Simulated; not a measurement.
# SrFe at 2 levels of theory: results, times and hardware

The system is a crystal of composition SrFe. A run at the r²SCAN level (2 atoms, 10×10×10 k mesh) finished in 4.8 min, on 2 threads of an Arm Neoverse V2. Every run below took under ten minutes.

Cell: 2 atoms, space group Pm-3m, edges of 3.766 Å, angles of 90°, 26.71 Å³ per atom. Single points with forces, stress and populations, computed with an electronic-structure code. Settings: a 10×10×10 k mesh; spin-polarised. Hardware for each run: 2 threads of an Arm Neoverse V2.
- PBE (plane waves to 420 eV with PAW): 2.0 min; no gap, pressure 0.5 GPa, net moment 2.54 μB
- r²SCAN (plane waves to 500 eV with PAW): 4.8 min; no gap, pressure 1.9 GPa, net moment 2.49 μB

No cost ratio is given, since the runs differ in settings.

The r²SCAN run was launched with `dft run input.yaml --threads 2 --pin off --max-ram 2662MiB --backend cpu --events-out ev --progress --plain --runs-dir out`.

Each time is the wall time of a single run on a shared host, where other jobs can slow it. The times of the program are those of a development build of December 2026. With spin, its times can include a search for a lower state. Results belong to these settings; their convergence is not shown here.
